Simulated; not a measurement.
The cost of calculations on Al2HO2F

Al2HO2F (SMILES [OH][Al]([F])[O][Al]) has 6 atoms, and is taken here as neutral and with spin multiplicity 1. A run at the MP2/def2-TZVPP level (191 basis functions) needed 3.6 s, on 1 thread of an Intel Xeon 6975P-C (Granite Rapids). Every run below took under ten seconds.

Neighbour distances: Al–F 1.66 Å, Al–O 1.69 to 1.72 Å, O–H 0.97 Å. Single points, run with an electronic-structure code. Each run used 1 thread of an Intel Xeon 6975P-C (Granite Rapids).

Method   Basis                       Energy (hartree)  Correlation energy (hartree)  HOMO–LUMO gap (eV)  Dipole (D)  Wall time  Notes
PBE0     def2-TZVPD (215 functions)  −735.64208        –                             5.64                0.53        6.9 s      also forces
MP2      def2-TZVPP (191 functions)  −734.82545        −0.85254                      –                   –           3.6 s      13 frozen orbitals
CCSD(T)  def2-SVP (83 functions)     −734.16472        −0.68797                      –                   –           2.7 s      13 frozen orbitals

No ratio to PBE0/def2-TZVPD is drawn for MP2/def2-TZVPP or CCSD(T)/def2-SVP, since the runs differ in settings.

Another geometry was used too. Neighbour distances: Al–F 1.65 Å, Al–O 1.64 to 1.69 Å, O–H 0.94 Å. Single point, run with an electronic-structure code. Settings: def2-SVP (83 functions); no search from other starts. r²SCAN-D4 took 1.2 s on 1 thread of an Intel Xeon 6975P-C (Granite Rapids). Result: energy −735.46112 hartree, HOMO–LUMO gap 4.32 eV.

The MP2/def2-TZVPP run was launched with:
    dft run input.yaml --threads 1 --pin off --max-ram 2610MiB --events-out events.jsonl --progress --plain --runs-dir runs

Times are wall-clock times, each measured once on a host shared with other jobs, which makes it rough. The program was a development build of December 2026, and later builds may differ in speed. Unless noted, its times include a search for a lower state from other starts. The results hold for the settings shown, and need not be converged.
